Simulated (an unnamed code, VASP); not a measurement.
# Timings for BiO: PBE and r²SCAN

The system is a crystal of composition BiO. A run at the r²SCAN level (2 atoms, 11×11×11 k mesh) finished in 63 s in VASP, with 1 MPI rank on an Intel Xeon 6975P-C (Granite Rapids).

Starting cell: 2 atoms, space group Fm-3m, edges of 3.791 Å, angles of 60°, 19.26 Å³ per atom. Relaxation of cell and atoms, computed with the unnamed code. Settings: plane waves to 420 eV with PAW; a 14×14×14 k mesh; no spin polarisation; PBE. Result: relaxed volume 18.00 Å³/atom, no gap.

Another cell: 2 atoms, space group Fm-3m, edges of 3.576 Å, angles of 60°, 16.16 Å³ per atom. Single point with fields on a grid, computed with VASP 6.6.1. Settings: plane waves to 520 eV with PAW (Bi_d, O); an 11×11×11 k mesh; no spin polarisation. r²SCAN took 63 s with 1 MPI rank on an Intel Xeon 6975P-C (Granite Rapids). Result: no gap, pressure 12.4 GPa.

The time of r²SCAN includes a first step with PBE, which took 13 s.

Each step of the r²SCAN run was launched with `mpirun -np 1 vasp_std > vasp.out`.

Each time is the wall time of a single run on a shared host, where other jobs can slow it. The unnamed code was a development build of December 2026. Results belong to these settings; their convergence is not shown here.
